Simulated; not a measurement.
# The cost of calculations on Zn5Ge2O

The system is a crystal of composition Zn5Ge2O. A run at the r²SCAN level (8 atoms, 12×12×2 k mesh) finished in 38 s, on 1 thread of an Arm Neoverse V2. Every run below took under a minute.

Cell: 8 atoms, space group P-3m1, edges of 3.048, 3.048 and 15.314 Å, angles of 90°, 90° and 120°, 15.40 Å³ per atom. Single points with forces and stress, computed with an electronic-structure code. Settings: a 12×12×2 k mesh; no spin polarisation. Each one ran with 1 thread of an Arm Neoverse V2.

| Method | Basis | Gap (eV) | Pressure (GPa) | Largest force (eV/Å) | Wall time |
| --- | --- | --- | --- | --- | --- |
| PBE | PAW, 420 eV | none | 0.0 | 0.013 | 22 s |
| r²SCAN | PAW, 500 eV | none | −4.0 | 0.100 | 38 s |

No cost ratio is given, since the runs differ in settings.

The r²SCAN run was launched with `dft run input.yaml --threads 1 --pin off --max-ram 2560MiB --backend cpu --events-out ev --progress --plain --runs-dir out`.

Times are wall-clock times, each measured once on a host shared with other jobs, which makes it rough. The program was a development build of December 2026, and later builds may differ in speed. The results hold for the settings shown, and need not be converged.
